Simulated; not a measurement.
# How long does CCSD(T) take for BH3TeO?

BH3TeO has 6 atoms, and is taken here as neutral and with spin multiplicity 1. A run at the CCSD(T)/def2-TZVPP level (154 basis functions) needed 44 s, on 2 threads of an Arm Neoverse V2. Every run below took under a minute.

Neighbour distances: Te–O 1.79 Å, B–Te 2.14 Å, Te–H 2.02 Å, B–H 1.19 to 1.33 Å. Single points, run with an electronic-structure code. Settings: def2-TZVPP (154 functions); core potential. Each one ran with 2 threads of an Arm Neoverse V2.
- PBE-D4: 1.7 s; energy −369.74077 hartree
- r²SCAN-D4: 3.0 s; energy −369.90917 hartree
- B3LYP-D4: 1.9 s; energy −369.95774 hartree
- PBE0-D4: 1.9 s; energy −369.74751 hartree, HOMO–LUMO gap 3.50 eV
- ωB97M-V: 6.5 s; energy −369.77540 hartree
- CCSD(T) (6 frozen orbitals): 44 s; energy −369.07431 hartree, correlation energy −0.86724 hartree

At the same numerical settings on the same kind of machine, r²SCAN-D4 took about 1.7 times as long as PBE-D4, ωB97M-V about 3.8 times and CCSD(T) about 26 times.

The CCSD(T) run was launched with `dft run in.yaml --threads 2 --pin off --events-out ev --progress --plain --max-ram 4352MiB`.

Each time is the wall time of a single run on a shared host, where other jobs can slow it. The times of the program are those of a development build of December 2026. Unless noted, its times include a search for a lower state from other starts. Results belong to these settings; their convergence is not shown here.
